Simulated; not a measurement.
# C3H4BF3: results and run times by method

C3H4BF3 (SMILES BC=CC(F)(F)F) has 11 atoms, and is taken here as neutral and with spin multiplicity 1. A run at the CCSD(T)/def2-SVP level (118 basis functions) needed 17 s, on 2 threads of an Intel Xeon Platinum 8488C (Sapphire Rapids). Every run below took under a minute.

Neighbour distances include: C–F 1.33 to 1.34 Å, C–C 1.34 to 1.51 Å, B–C 1.56 Å, C–H 1.10 Å. Single points, run with an electronic-structure code. Each run used 2 threads of an Intel Xeon Platinum 8488C (Sapphire Rapids).
- MP2 (def2-TZVPP, 273 functions; 7 frozen orbitals): 8.1 s; energy −440.40073 hartree, correlation energy −1.31097 hartree
- CCSD(T) (def2-SVP, 118 functions; 7 frozen orbitals): 17 s; energy −439.64884 hartree, correlation energy −1.08923 hartree

No ratio is drawn from the two times, since the runs differ in settings.

Another geometry was used too. Neighbour distances include: C–F 1.34 Å, C–C 1.33 to 1.50 Å, B–C 1.56 Å, C–H 1.08 Å. Single point, computed with an electronic-structure code. Settings: def2-SVP (118 functions); no search from other starts. r²SCAN-D4 took 1.4 s on 2 threads of an Intel Xeon Platinum 8488C (Sapphire Rapids). Result: energy −440.51375 hartree, HOMO–LUMO gap 4.64 eV.

The CCSD(T)/def2-SVP run was launched with `dft run input.yaml --threads 2 --pin off --max-ram 5220MiB --events-out events.jsonl --progress --plain --runs-dir runs`.

Times are wall-clock times, each measured once on a shared host, where other jobs can slow it. The times of the program are those of a development build of December 2026. Unless noted, its times include a search for a lower state from other starts. Results belong to these settings; their convergence is not shown here.
